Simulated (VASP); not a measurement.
# Timings for Ta2O5: LDA and r²SCAN

The system is a crystal of composition Ta2O5. A relaxation of cell and atoms at the r²SCAN level (7 atoms, 10×10×6 k mesh) finished in 2.4 h in VASP, with 1 MPI rank on an Intel Xeon (Emerald Rapids).

Starting cell: 7 atoms, space group Pmmm, edges of 3.700, 3.892 and 6.527 Å, angles of 90°, 13.43 Å³ per atom. Relaxations of cell and atoms, run with VASP 6.6.1. Settings: plane waves to 600 eV with PAW (O, Ta_pv); no spin polarisation.

| Method | k mesh | Relaxed volume (Å³/atom) | Gap (eV) | Wall time | Hardware |
| --- | --- | --- | --- | --- | --- |
| LDA | 6×6×4 | 12.79 | 0.23 | 20 min | 1 MPI rank, virtual AMD Turin |
| r²SCAN | 10×10×6 | 13.09 | 0.60 | 2.4 h | 1 MPI rank, Intel Xeon (Emerald Rapids) |

No cost ratio is given, since the runs differ in hardware and settings. The time of r²SCAN includes a first step with PBE, which took 6.2 min. A busy host probably lengthened the run of LDA.

Each step of the r²SCAN run was launched with `mpirun -np 1 vasp_std > vasp.out`.

Times are wall-clock times, each measured once on a shared host, where other jobs can slow it. Gaps are read on the k mesh, which can miss the band edges. Results belong to these settings; their convergence is not shown here.
